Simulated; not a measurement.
# How long does r²SCAN take for C5H4FNO?

C5H4FNO (SMILES N#CC1COC=C1F) has 12 atoms, and is taken here as neutral and with spin multiplicity 1. A run at the r²SCAN-D4/def2-SVP level (132 basis functions) finished in 1.6 s, on 4 threads of an Arm Neoverse V1. Every run below took under ten seconds.

Neighbour distances include: C–F 1.34 Å, C–O 1.36 to 1.43 Å, C–N 1.14 Å, C–C 1.33 to 1.55 Å. Single points, run with an electronic-structure code. Each run used 4 threads of an Arm Neoverse V1.

| Method | Basis | Energy (hartree) | Wall time | Notes |
| --- | --- | --- | --- | --- |
| r²SCAN-D4 | def2-SVP (132 functions) | −422.14184 | 1.6 s | no search from other starts |
| HF | STO-3G (44 functions) | −414.92740 | 0.18 s |  |

No ratio is drawn from the two times, since the runs differ in settings.

The r²SCAN-D4/def2-SVP run was launched with `dft run input.yaml --threads 4 --pin off --max-ram 7830MiB --events-out events.jsonl --progress --plain --runs-dir runs`.

Each time is the wall time of a single run on a shared host, where other jobs can slow it. The program was a development build of December 2026, and later builds may differ in speed. Unless noted, its times include a search for a lower state from other starts. Results belong to these settings; their convergence is not shown here.
